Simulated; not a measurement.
# SiN3H3 at 2 levels of theory: results, times and hardware

SiN3H3 (SMILES N[SiH]1N=N1) has 7 atoms, and is taken here as neutral and with spin multiplicity 3, which need not be its ground state. A run at the PBE0/def2-TZVPD level (181 basis functions) needed 5.1 s, on 2 threads of an Arm Neoverse V2. Every run below took under ten seconds.

Neighbour distances: Si–N 1.70 to 1.81 Å, N–N 1.24 Å, Si–H 1.46 Å, N–H 1.01 Å. Single point, run with an electronic-structure code. Settings: def2-TZVPD (181 functions); unrestricted. PBE0 took 5.1 s on 2 threads of an Arm Neoverse V2. Result: energy −455.22217 hartree.

Another geometry was used too. Neighbour distances: Si–N 1.71 to 1.76 Å, N–N 1.24 Å, Si–H 1.43 Å, N–H 1.01 Å. Single point, computed with an electronic-structure code. Settings: def2-SVP (75 functions); unrestricted; no search from other starts. r²SCAN-D4 took 1.7 s on 2 threads of an Arm Neoverse V2. Result: energy −455.11203 hartree.

The PBE0/def2-TZVPD run was launched with `dft run input.yaml --threads 2 --pin off --max-ram 4350MiB --events-out events.jsonl --progress --plain --runs-dir runs`.

Times are wall-clock times, each measured once on a host shared with other jobs, which makes it rough. The program was a development build of December 2026, and later builds may differ in speed. Unless noted, its times include a search for a lower state from other starts. Results belong to these settings; their convergence is not shown here.
